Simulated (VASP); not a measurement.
# Ir3Rh2 at 3 levels of theory: results, times and hardware

The system is a slab of composition Ir3Rh2. A run at the r²SCAN level (5 atoms, 8×8×1 k mesh) took 6.2 min in VASP, with 1 MPI rank on an Intel Xeon (Emerald Rapids).

Cell: 5 atoms, edges of 2.709, 2.709 and 23.836 Å, angles of 90°, 90° and 120°. Single points with forces and stress, computed with VASP 6.6.1. Settings: no spin polarisation.

| Method | Basis | k mesh | Gap (eV) | Largest force (eV/Å) | Wall time | Hardware |
| --- | --- | --- | --- | --- | --- | --- |
| PBE | PAW (Ir, Rh_pv), 400 eV | 11×11×1 | none | 0.259 | 68 s | 1 MPI rank, Intel Xeon Platinum 8481C (Sapphire Rapids) |
| PBEsol | PAW (Ir, Rh_pv), 400 eV | 11×11×1 | none | 0.591 | 3.0 min | 1 MPI rank, Intel Xeon Platinum 8481C (Sapphire Rapids) |
| r²SCAN | PAW (Ir, Rh_pv), 440 eV | 8×8×1 | none | 0.443 | 6.2 min | 1 MPI rank, Intel Xeon (Emerald Rapids) |

No ratio to PBE is drawn for r²SCAN, since the runs differ in hardware and settings. The time of r²SCAN includes a first step with PBE, which took 72 s.

Each step of the r²SCAN run was launched with `mpirun -np 1 vasp_std > vasp.out`.

Each time is the wall time of a single run on a shared host, where other jobs can slow it. The results hold for the settings shown, and need not be converged.
